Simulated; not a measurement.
# How long does CCSD(T) take for BSi2H6Cl?

BSi2H6Cl (SMILES B[SiH]([SiH3])Cl) has 10 atoms, and is taken here as neutral and with spin multiplicity 1. A run at the CCSD(T)/def2-TZVPP level (241 basis functions) needed 7.1 min, on 2 threads of an Arm Neoverse V2. Every run below took under ten minutes.

Neighbour distances include: Si–Cl 2.07 Å, Si–Si 2.35 Å, B–Si 1.99 Å, Si–H 1.49 Å. Single points, computed with an electronic-structure code. Hardware for each run: 2 threads of an Arm Neoverse V2.

| Method | Basis | Energy (hartree) | Correlation energy (hartree) | HOMO–LUMO gap (eV) | Dipole (D) | Wall time | Notes |
| --- | --- | --- | --- | --- | --- | --- | --- |
| LDA | def2-TZVPP (241 functions) | −1063.53214 | – | 2.83 | – | 1.9 s |  |
| BLYP-D4 | def2-TZVPP (241 functions) | −1067.66872 | – | 3.04 | – | 3.3 s |  |
| B97M-V | def2-TZVPP (241 functions) | −1067.43333 | – | 3.52 | – | 16 s |  |
| r²SCAN-D4 | def2-TZVPP (241 functions) | −1067.58366 | – | 3.55 | 1.38 | 7.5 s | also forces |
| CAM-B3LYP-D4 | def2-TZVPP (241 functions) | −1067.69697 | – | 7.44 | – | 5.5 s |  |
| HSE06-D4 | def2-TZVPP (241 functions) | −1067.23293 | – | 4.29 | – | 5.5 s |  |
| PBE0-D4 | def2-TZVPP (241 functions) | −1067.25692 | – | 5.07 | – | 4.7 s |  |
| B2PLYP | def2-TZVPP (241 functions) | −1067.28027 | – | – | – | 8.0 s | 16 frozen orbitals |
| MP2 | def2-QZVPP (447 functions) | −1066.21095 | −0.58046 | – | – | 29 s | 16 frozen orbitals |
| RPA@PBE | def2-TZVPP (241 functions) | −1066.55209 | −1.01008 | – | – | 7.0 s | 16 frozen orbitals |
| CCSD(T) | def2-TZVPP (241 functions) | −1066.22786 | −0.62917 | – | – | 7.1 min | 16 frozen orbitals |

On like hardware and at like settings, B2PLYP/def2-TZVPP took about 4.3 times as long as LDA/def2-TZVPP, RPA@PBE/def2-TZVPP about 3.8 times and CCSD(T)/def2-TZVPP about 230 times. No ratio to LDA/def2-TZVPP is drawn for r²SCAN-D4/def2-TZVPP or MP2/def2-QZVPP, since the runs differ in settings.

The CCSD(T)/def2-TZVPP run was launched with `dft run in.yaml --threads 2 --pin off --events-out ev --progress --plain --max-ram 4352MiB`.

Each time is the wall time of a single run on a host shared with other jobs, which makes it rough. The program was a development build of December 2026, and later builds may differ in speed. Unless noted, its times include a search for a lower state from other starts. Results belong to these settings; their convergence is not shown here.
